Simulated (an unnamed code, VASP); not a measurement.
Sr2SnSe3: results and run times by method

The system is a crystal of composition Sr2SnSe3. A relaxation of cell and atoms at the r²SCAN+rVV10 level (6 atoms, 4×4×6 k mesh) finished in 71 min in VASP, with 1 MPI rank on an AMD EPYC (Zen 5).

Starting cell: 6 atoms, space group Cmmm, edges of 7.714, 7.714 and 4.487 Å, angles of 90°, 90° and 133.7°, 32.16 Å³ per atom. Relaxation of cell and atoms, computed with VASP 6.6.1. Settings: plane waves to 550 eV with PAW (Se, Sn_d, Sr_sv); a 4×4×6 k mesh; no spin polarisation. r²SCAN+rVV10 took 71 min with 1 MPI rank on an AMD EPYC (Zen 5). Result: relaxed volume 32.93 Å³/atom, gap 1.38 eV.

The time of r²SCAN+rVV10 includes a first relaxation with PBE, which took 16 min.

Starting cell: 12 atoms, space group P1, edges of 7.609, 7.441 and 9.011 Å, angles of 89.3°, 91.1° and 132.7°, 31.23 Å³ per atom. Relaxation of cell and atoms, computed with the unnamed code. Settings: plane waves to 420 eV with PAW; a 4×4×2 k mesh; no spin polarisation; PBEsol. Result: relaxed volume 29.04 Å³/atom, gap 1.53 eV.

Each step of the r²SCAN+rVV10 run was launched with:
    mpirun -np 1 vasp_std > vasp.out

Times are wall-clock times, each measured once on a shared host, where other jobs can slow it. The unnamed code was a development build of December 2026. Gaps are read on the k mesh, which can miss the band edges. The results hold for the settings shown, and need not be converged.
